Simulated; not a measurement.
# Timings for Ge19H28: PBE, MP2 and more

Ge19H28 has 47 atoms, and is taken here as neutral and with spin multiplicity 1. A run at the MP2/def2-TZVP level (1080 basis functions) took 18 s, on one NVIDIA H100 GPU and 11 threads of an AMD EPYC 7R13 (Zen 3), building on an earlier run. Every run below took under a minute.

Neighbour distances: Ge–Ge 2.45 Å, Ge–H 1.56 Å. Single points, computed with an electronic-structure code. Settings: def2-TZVP (1080 functions); no search from other starts; started from an earlier run. Each one ran with one NVIDIA H100 GPU and 11 threads of an AMD EPYC 7R13 (Zen 3).

| Method | Energy (hartree) | Correlation energy (hartree) | HOMO–LUMO gap (eV) | Wall time | Notes |
| --- | --- | --- | --- | --- | --- |
| LDA | −39420.21477 | – | 4.18 | 7.0 s | density fitting; also forces |
| PBE-D4 | −39474.39841 | – | 4.30 | 6.0 s | density fitting |
| r²SCAN-D4 | −39480.20726 | – | 4.69 | 6.5 s | density fitting |
| PBE0-D4 | −39475.45667 | – | 5.90 | 14 s | density fitting; also forces |
| MP2 | −39453.43739 | −4.82589 | – | 18 s | 171 frozen orbitals |

No ratio to PBE-D4 is drawn for r²SCAN-D4, PBE0-D4 or MP2, because of different settings or a start from an earlier run.

The MP2 run was launched with `dft run in.yaml --threads 11 --pin off --events-out ev --progress --plain --max-ram 110592MiB --backend cuda --devices 0, --max-vram 75GiB`.

Times are wall-clock times, each measured once on a shared host, where other jobs can slow it. The program was a development build of December 2026, and later builds may differ in speed. Results belong to these settings; their convergence is not shown here.
